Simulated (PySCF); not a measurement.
# How long does B3LYP take for CH7BNP?

CH7BNP (SMILES CNBP) has 11 atoms, and is taken here as neutral and with spin multiplicity 1. An NMR calculation at the B3LYP/pcSseg-2 level (249 basis functions) finished in 20 s in PySCF, on 1 thread of an Arm Neoverse V2.

Neighbour distances include: B–P 1.93 Å, C–N 1.44 Å, B–N 1.39 Å, P–H 1.43 Å. NMR calculations, run with PySCF 2.14.0 (with in-house routines). Settings: pcSseg-2 (249 functions); density fitting. Each one ran with 1 thread of an Arm Neoverse V2.
- KT3: 27 s; mean C shielding 140.4 ppm, mean H shielding 28.07 ppm, HOMO–LUMO gap 4.94 eV
- PBE: 27 s; mean C shielding 137.9 ppm, mean H shielding 27.79 ppm, HOMO–LUMO gap 4.83 eV
- B3LYP: 20 s; mean C shielding 138.7 ppm, mean H shielding 28.11 ppm, HOMO–LUMO gap 6.43 eV
- CAM-B3LYP: 28 s; mean C shielding 143.1 ppm, mean H shielding 28.07 ppm, HOMO–LUMO gap 9.14 eV
- PBE0: 20 s; mean C shielding 143.9 ppm, mean H shielding 27.94 ppm, HOMO–LUMO gap 6.85 eV

On like hardware and at like settings, PBE0 took about 0.77 times as long as PBE. A ratio under one can come from fewer iterations or a quieter host.

Each time is the wall time of a single run on a host shared with other jobs, which makes it rough. The results hold for the settings shown, and need not be converged.
